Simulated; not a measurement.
Timings for C5H4Cl2O2: HF and r²SCAN

C5H4Cl2O2 (SMILES O=C1C=C(C(Cl)Cl)OC1) has 13 atoms, and is taken here as neutral and with spin multiplicity 1. A run at the r²SCAN-D4/def2-SVP level (154 basis functions) took 2.3 s, on 4 threads of an Arm Neoverse V2. Every run below took under ten seconds.

Neighbour distances: C–Cl 1.78 Å, C–O 1.20 to 1.42 Å, C–C 1.35 to 1.53 Å, C–H 1.07 to 1.09 Å. Single points, run with an electronic-structure code. Each run used 4 threads of an Arm Neoverse V2.

Method     Basis                     Energy (hartree)  Wall time  Notes
r²SCAN-D4  def2-SVP (154 functions)  −1262.97283       2.3 s      no search from other starts
HF         STO-3G (57 functions)     −1246.15691       0.26 s

No cost ratio is given, since the runs differ in settings.

The r²SCAN-D4/def2-SVP run was launched with:
    dft run input.yaml --threads 4 --pin off --max-ram 7830MiB --events-out events.jsonl --progress --plain --runs-dir runs

Times are wall-clock times, each measured once on a host shared with other jobs, which makes it rough. The times of the program are those of a development build of December 2026. Unless noted, its times include a search for a lower state from other starts. Results belong to these settings; their convergence is not shown here.
